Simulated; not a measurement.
# What HF and r²SCAN cost for C5H8OSi2

C5H8OSi2 (SMILES O=CC1=C[SiH2]C=C1[SiH3]) has 16 atoms, and is taken here as neutral and with spin multiplicity 1. A run at the r²SCAN-D4/def2-SVP level (160 basis functions) finished in 6.3 s, on 2 threads of an Intel Xeon at 2.5 GHz (Skylake/Cascade Lake).

Neighbour distances include: Si–C 1.89 Å, C–O 1.21 Å, C–C 1.35 to 1.47 Å, Si–H 1.46 to 1.47 Å. Single points, run with an electronic-structure code. Each run used 2 threads of an Intel Xeon at 2.5 GHz (Skylake/Cascade Lake).

| Method | Basis | Energy (hartree) | HOMO–LUMO gap (eV) | Wall time | Notes |
| --- | --- | --- | --- | --- | --- |
| r²SCAN-D4 | def2-SVP (160 functions) | −848.90833 | 2.77 | 6.3 s | no search from other starts |
| HF | STO-3G (56 functions) | −836.66905 | – | 1.3 s |  |

No cost ratio is given, since the runs differ in settings.

The r²SCAN-D4/def2-SVP run was launched with `dft run input.yaml --threads 2 --pin off --max-ram 5220MiB --events-out events.jsonl --progress --plain --runs-dir runs`.

Times are wall-clock times, each measured once on a shared host, where other jobs can slow it. The program was a development build of December 2026, and later builds may differ in speed. Unless noted, its times include a search for a lower state from other starts. Results belong to these settings; their convergence is not shown here.
